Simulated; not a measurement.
What r²SCAN and CCSD(T) cost for C5H5BOS

C5H5BOS (SMILES Bc1cc(C=O)cs1) has 13 atoms, and is taken here as neutral and with spin multiplicity 1. A run at the CCSD(T)/def2-SVP level (141 basis functions) finished in 1.8 min, on 2 threads of an AMD EPYC (Zen 3). Every run below took under five minutes.

Neighbour distances include: C–S 1.71 to 1.77 Å, C–O 1.22 Å, C–C 1.40 to 1.48 Å, B–C 1.53 Å. Single points, computed with an electronic-structure code. Hardware for each run: 2 threads of an AMD EPYC (Zen 3).

Method   Basis                       Energy (hartree)  Correlation energy (hartree)  Wall time  Notes
MP2      def2-TZVPP (329 functions)  −690.70135        −1.28312                      40 s       12 frozen orbitals
CCSD(T)  def2-SVP (141 functions)    −690.08184        −1.13326                      1.8 min    12 frozen orbitals

No ratio is drawn from the two times, since the runs differ in settings.

Another geometry was used too. Neighbour distances include: C–S 1.70 to 1.76 Å, C–O 1.21 Å, C–C 1.37 to 1.46 Å, B–C 1.52 Å. Single point, run with an electronic-structure code. Settings: def2-SVP (141 functions); no search from other starts. r²SCAN-D4 took 6.3 s on 2 threads of an AMD EPYC (Zen 3). Result: energy −691.24305 hartree, HOMO–LUMO gap 3.23 eV.

The CCSD(T)/def2-SVP run was launched with:
    dft run input.yaml --threads 2 --pin off --max-ram 5220MiB --events-out events.jsonl --progress --plain --runs-dir runs

Each time is the wall time of a single run on a host shared with other jobs, which makes it rough. The program was a development build of December 2026, and later builds may differ in speed. Unless noted, its times include a search for a lower state from other starts. The results hold for the settings shown, and need not be converged.
